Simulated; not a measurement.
# How long does HSE06 take for Ge3Te3?

Ge3Te3 has 6 atoms, and is taken here with a charge of −1 and with spin multiplicity 2. A run at the HSE06-D4/def2-SVP level (174 basis functions) finished in 14 s, on 4 threads of an Intel Xeon at 2.6 GHz, building on an earlier run. Every run below took under a minute.

Neighbour distances: Ge–Te 2.53 to 2.81 Å. Single points, computed with an electronic-structure code. Settings: def2-SVP (174 functions); unrestricted; no search from other starts; core potential. Hardware for each run: 4 threads of an Intel Xeon at 2.6 GHz.

| Method | Energy (hartree) | Wall time | Notes |
| --- | --- | --- | --- |
| PBE-D4 | −7033.60929 | 4.7 s | started from an earlier run |
| HSE06-D4 | −7033.80138 | 14 s | started from an earlier run |
| PBE0-D4 | −7033.80070 | 20 s |  |

No ratio to PBE-D4 is drawn for HSE06-D4 or PBE0-D4, because of different settings or a start from an earlier run. The highest filled level lies above zero in at least one run, where the extra charge is then held only by the finite basis.

The HSE06-D4 run was launched with `dft run in.yaml --threads 4 --pin off --events-out ev --progress --plain --max-ram 4787MiB`.

Each time is the wall time of a single run on a host shared with other jobs, which makes it rough. The times of the program are those of a development build of December 2026. Results belong to these settings; their convergence is not shown here.
